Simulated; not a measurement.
# How long does CCSD(T) take for CH2Mn?

CH2Mn has 4 atoms, and is taken here as neutral and with spin multiplicity 4, which need not be its ground state. A run at the CCSD(T)/6-31G* level (55 basis functions) took 12 s, on 1 thread of an Arm Neoverse V1.

Neighbour distances: Mn–C 2.01 Å, C–H 1.10 Å. Single points, run with an electronic-structure code. Hardware for each run: 1 thread of an Arm Neoverse V1.

| Method | Basis | Energy (hartree) | Correlation energy (hartree) | Wall time | Notes |
| --- | --- | --- | --- | --- | --- |
| LDA | def2-SVP (55 functions) | −1187.26179 | – | 12 s | unrestricted |
| PBE | def2-SVP (55 functions) | −1189.71976 | – | 24 s | unrestricted |
| r²SCAN | def2-SVP (55 functions) | −1189.97547 | – | 31 s | unrestricted |
| HF | def2-SVP (55 functions) | −1188.61430 | – | 4.6 s | unrestricted |
| B3LYP | def2-SVP (55 functions) | −1190.05022 | – | 18 s | unrestricted |
| PBE0 | def2-SVP (55 functions) | −1189.75405 | – | 16 s | unrestricted |
| ωB97M-V | def2-SVP (55 functions) | −1189.92466 | – | 80 s | unrestricted |
| B2PLYP | def2-SVP (55 functions) | −1189.68365 | – | 23 s | 10 frozen orbitals; unrestricted |
| MP2 | def2-SVP (55 functions) | −1188.65533 | −0.25862 | 34 s | 10 frozen orbitals; restricted open-shell |
| RPA@PBE | def2-SVP (55 functions) | −1188.95954 | −0.44598 | 25 s | 10 frozen orbitals; unrestricted |
| CCSD(T) | 6-31G* (55 functions) | −1188.89141 | −0.21846 | 12 s | 10 frozen orbitals; unrestricted; also forces |

No ratio to PBE/def2-SVP is drawn for the higher levels, because of different settings or searches for a lower state. ⟨S²⟩ of the unrestricted determinant reaches 5.69, against 3.75 for a pure spin state.

The CCSD(T)/6-31G* run was launched with `dft run in.yaml --threads 1 --pin off --events-out ev --progress --plain --max-ram 2393MiB`.

Each time is the wall time of a single run on a shared host, where other jobs can slow it. The program was a development build of December 2026, and later builds may differ in speed. Unless noted, its times include a search for a lower state from other starts. Results belong to these settings; their convergence is not shown here.
